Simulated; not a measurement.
# What PBE0 and CCSD(T) cost for CuSi2HCl

CuSi2HCl has 5 atoms, and is taken here with a charge of +1 and with spin multiplicity 1. A run at the CCSD(T)/def2-TZVP level (162 basis functions) finished in 54 s, on 2 threads of an Intel Xeon Platinum 8259CL (Cascade Lake). Every run below took under a minute.

Neighbour distances: Cu–Si 2.33 to 2.54 Å, Si–Cl 2.04 Å, Si–Si 2.32 Å, Si–H 1.49 Å. Single points, computed with an electronic-structure code. Each one ran with 2 threads of an Intel Xeon Platinum 8259CL (Cascade Lake).

| Method | Basis | Energy (hartree) | Correlation energy (hartree) | HOMO–LUMO gap (eV) | Wall time | Notes |
| --- | --- | --- | --- | --- | --- | --- |
| PBE0 | def2-TZVPD (189 functions) | −2679.44370 | – | 3.28 | 7.8 s | also forces |
| CCSD(T) | def2-TZVP (162 functions) | −2677.70040 | −1.04125 | – | 54 s | 20 frozen orbitals |

No ratio is drawn from the two times, since the runs differ in settings.

The CCSD(T)/def2-TZVP run was launched with `dft run input.yaml --threads 2 --pin off --max-ram 4350MiB --events-out events.jsonl --progress --plain --runs-dir runs`.

Times are wall-clock times, each measured once on a host shared with other jobs, which makes it rough. The program was a development build of December 2026, and later builds may differ in speed. Unless noted, its times include a search for a lower state from other starts. Results belong to these settings; their convergence is not shown here.
